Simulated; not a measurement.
# The cost of calculations on GaAlSi2H7F

GaAlSi2H7F has 12 atoms, and is taken here with a charge of +1 and with spin multiplicity 2. A run at the CCSD(T)/def2-TZVPP level (303 basis functions) needed 51 s, on one NVIDIA H100 GPU and 2 threads of an AMD EPYC 7R13 (Zen 3). Every run below took under a minute.

Neighbour distances include: Ga–Al 2.51 Å, Si–Si 2.35 Å, Al–Si 2.46 Å, Al–F 1.65 Å. Single points, run with an electronic-structure code. Settings: unrestricted. Each one ran with one NVIDIA H100 GPU and 2 threads of an AMD EPYC 7R13 (Zen 3).

| Method | Basis | Energy (hartree) | Correlation energy (hartree) | Wall time | Notes |
| --- | --- | --- | --- | --- | --- |
| PBE-D4 | def2-TZVPP (303 functions) | −2849.31980 | – | 6.5 s |  |
| r²SCAN-D4 | def2-TZVPP (303 functions) | −2850.00936 | – | 9.0 s |  |
| B3LYP-D4 | def2-TZVPP (303 functions) | −2850.27657 | – | 9.5 s |  |
| PBE0-D4 | def2-TZVPP (303 functions) | −2849.43569 | – | 6.0 s |  |
| ωB97M-V | def2-TZVPP (303 functions) | −2849.92117 | – | 15 s |  |
| B2PLYP | def2-TZVPP (303 functions) | −2849.34943 | – | 11 s | 25 frozen orbitals |
| MP2 | def2-QZVPP (566 functions) | −2847.53234 | −1.08048 | 17 s | 25 frozen orbitals |
| CCSD(T) | def2-TZVPP (303 functions) | −2847.25750 | −0.87666 | 51 s | 25 frozen orbitals |

No ratio to PBE-D4/def2-TZVPP is drawn for the higher levels, because of different settings or searches for a lower state.

The CCSD(T)/def2-TZVPP run was launched with `dft run in.yaml --threads 2 --pin off --events-out ev --progress --plain --max-ram 32768MiB --backend cuda --devices 0, --max-vram 18GiB`.

Each time is the wall time of a single run on a shared host, where other jobs can slow it. Other jobs may have used the GPU too. The program was a development build of December 2026, and later builds may differ in speed. Unless noted, its times include a search for a lower state from other starts. The results hold for the settings shown, and need not be converged.
